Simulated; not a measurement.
# What HF and r²SCAN cost for C5H9Ga

C5H9Ga (SMILES C#C[CH](C)[GaH][CH3]) has 15 atoms, and is taken here as neutral and with spin multiplicity 1. A run at the r²SCAN-D4/def2-SVP level (147 basis functions) finished in 14 s, on 2 threads of an Intel Xeon at 2.5 GHz (Skylake/Cascade Lake). Every run below took under a minute.

Neighbour distances: Ga–C 2.04 to 2.09 Å, C–C 1.20 to 1.54 Å, Ga–H 1.60 Å, C–H 1.05 to 1.10 Å. Single points, computed with an electronic-structure code. Hardware for each run: 2 threads of an Intel Xeon at 2.5 GHz (Skylake/Cascade Lake).
- r²SCAN-D4 (def2-SVP, 147 functions; no search from other starts): 14 s; energy −2120.19211 hartree, HOMO–LUMO gap 3.86 eV
- HF (STO-3G, 52 functions): 16 s; energy −2093.03260 hartree

No ratio is drawn from the two times, since the runs differ in settings.

The r²SCAN-D4/def2-SVP run was launched with `dft run input.yaml --threads 2 --pin off --max-ram 5220MiB --events-out events.jsonl --progress --plain --runs-dir runs`.

Each time is the wall time of a single run on a shared host, where other jobs can slow it. The program was a development build of December 2026, and later builds may differ in speed. Unless noted, its times include a search for a lower state from other starts. Results belong to these settings; their convergence is not shown here.
